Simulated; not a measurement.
# How long does HSE06 take for Ti24CO49?

The system is a slab of composition Ti24CO49. A run at the HSE06-D3(BJ) level (74 atoms, 3×2×1 k mesh) needed 65 s, on one NVIDIA H100 GPU and 4 threads of an AMD EPYC 7R13 (Zen 3). Every run below took under five minutes.

Cell: 74 atoms, edges of 6.497, 8.877 and 27.775 Å, angles of 90°. Single points, run with an electronic-structure code. Settings: a 3×2×1 k mesh; no spin polarisation. Each run used one NVIDIA H100 GPU and 4 threads of an AMD EPYC 7R13 (Zen 3).

| Method | Basis | Gap (eV) | Largest force (eV/Å) | Wall time | Notes |
| --- | --- | --- | --- | --- | --- |
| PBE | PAW, 420 eV | 1.64 | 3.733 | 3.6 s | also forces |
| r²SCAN | PAW, 500 eV | 1.92 | 3.930 | 11 s | also forces |
| HSE06-D3(BJ) | PAW, 420 eV | 2.98 | – | 65 s |  |

No ratio to PBE is drawn for r²SCAN or HSE06-D3(BJ), since the runs differ in settings. From PBE to HSE06-D3(BJ) the gap goes from 1.64 to 2.98 eV. The forces show that the atoms are well away from equilibrium.

Each time is the wall time of a single run on a host shared with other jobs, which makes it rough. Other jobs may have used the GPU too. The times of the program are those of a development build of December 2026. Gaps lie between the cell's highest filled and lowest empty level on the k mesh. The results hold for the settings shown, and need not be converged.
